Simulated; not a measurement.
# How long does CCSD(T) take for C7H4OS?

C7H4OS (SMILES C#Cc1ccc(C=O)s1) has 13 atoms, and is taken here as neutral and with spin multiplicity 1. A run at the CCSD(T)/def2-SVP level (150 basis functions) took 38 s, on 4 threads of an Arm Neoverse V2. Every run below took under a minute.

Neighbour distances: C–S 1.74 Å, C–O 1.21 Å, C–C 1.21 to 1.46 Å, C–H 1.07 to 1.12 Å. Single points, run with an electronic-structure code. Each one ran with 4 threads of an Arm Neoverse V2.
- MP2 (def2-TZVPP, 346 functions; 13 frozen orbitals): 14 s; energy −741.33011 hartree, correlation energy −1.48178 hartree
- CCSD(T) (def2-SVP, 150 functions; 13 frozen orbitals): 38 s; energy −740.62011 hartree, correlation energy −1.29988 hartree

No ratio is drawn from the two times, since the runs differ in settings.

Another geometry was used too. Neighbour distances: C–S 1.73 to 1.74 Å, C–O 1.21 Å, C–C 1.20 to 1.44 Å, C–H 1.05 to 1.11 Å. Single point, run with an electronic-structure code. Settings: def2-SVP (150 functions); no search from other starts. r²SCAN-D4 took 4.5 s on 2 threads of an Arm Neoverse V1. Result: energy −741.88615 hartree, HOMO–LUMO gap 3.14 eV.

The CCSD(T)/def2-SVP run was launched with `dft run input.yaml --threads 4 --pin off --max-ram 7830MiB --events-out events.jsonl --progress --plain --runs-dir runs`.

Each time is the wall time of a single run on a shared host, where other jobs can slow it. The times of the program are those of a development build of December 2026. Unless noted, its times include a search for a lower state from other starts. The results hold for the settings shown, and need not be converged.
